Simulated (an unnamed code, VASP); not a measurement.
# How long does HSE06 take for Ti23O49?

The system is a supercell of composition Ti23O49 with a charge of +2 per cell. A run at the HSE06 level (72 atoms, 1×1×1 shifted k mesh) needed 18 s in the unnamed code, on one NVIDIA GB200 GPU and 8 threads of an Arm Neoverse V2.

Cell: 72 atoms, edges of 9.183, 9.183 and 8.817 Å, angles of 90°, 10.33 Å³ per atom. Single point with forces, populations and analysis of states, computed with the unnamed code. Settings: plane waves to 420 eV with PAW; a 1×1×1 shifted k mesh; no spin polarisation; symmetry off. HSE06 took 18 s on one NVIDIA GB200 GPU and 8 threads of an Arm Neoverse V2. Result: gap 0.52 eV, largest force 1.974 eV/Å.

At one k point in this cell, the results of HSE06 may be off. The forces show that the atoms are well away from equilibrium.

The cell is the same as above. Single point with forces and stress, computed with VASP 6.6.1. Settings: plane waves to 520 eV with PAW (O, Ti_sv); a 1×1×1 shifted k mesh; no spin polarisation; symmetry off; PBEsol. Result: largest force 0.639 eV/Å.

The forces show that the atoms are well away from equilibrium.

The HSE06 run was launched with `dft run in.yaml --threads 8 --pin off --max-ram 118750MiB --runs-dir r --events-out ev --progress --plain --backend cuda --devices 0, --max-vram 170GiB`.

Times are wall-clock times, each measured once on a shared host, where other jobs can slow it. Other jobs may have used the GPU too. The times of the unnamed code are those of a development build of December 2026. Gaps lie between the cell's highest filled and lowest empty level on the k mesh. The 1×1×1 mesh is coarse, and a denser one would cost more. The results hold for the settings shown, and need not be converged.
